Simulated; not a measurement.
# What LDA and PBE0 cost for MgHO

MgHO has 3 atoms, and is taken here as neutral and with spin multiplicity 2. A geometry optimisation at the PBE0/def2-TZVP level (69 basis functions) finished in 58 s, on 1 thread of an Intel Xeon Platinum 8375C (Ice Lake).

Neighbour distances at the start: Mg–O 1.67 Å, Mg–H 1.56 Å. Geometry optimisation, run with an electronic-structure code. Settings: def2-TZVP (69 functions); unrestricted. PBE0 took 58 s on 1 thread of an Intel Xeon Platinum 8375C (Ice Lake). Result: energy −275.67268 hartree, dipole 1.45 D.

Neighbour distances at the start: Mg–O 1.66 Å, Mg–H 1.55 Å. Geometry optimisation, run with an electronic-structure code. Settings: def2-SVP (37 functions); unrestricted. LDA took 18 s on 1 thread of an Arm Neoverse V1. Result: energy −274.17938 hartree, dipole 1.31 D.

The PBE0/def2-TZVP run was launched with `dft run in.yaml --threads 1 --pin off --events-out ev --progress --plain --max-ram 2176MiB`.

Times are wall-clock times, each measured once on a host shared with other jobs, which makes it rough. The program was a development build of December 2026, and later builds may differ in speed. Unless noted, its times include a search for a lower state from other starts. Results belong to these settings; their convergence is not shown here.
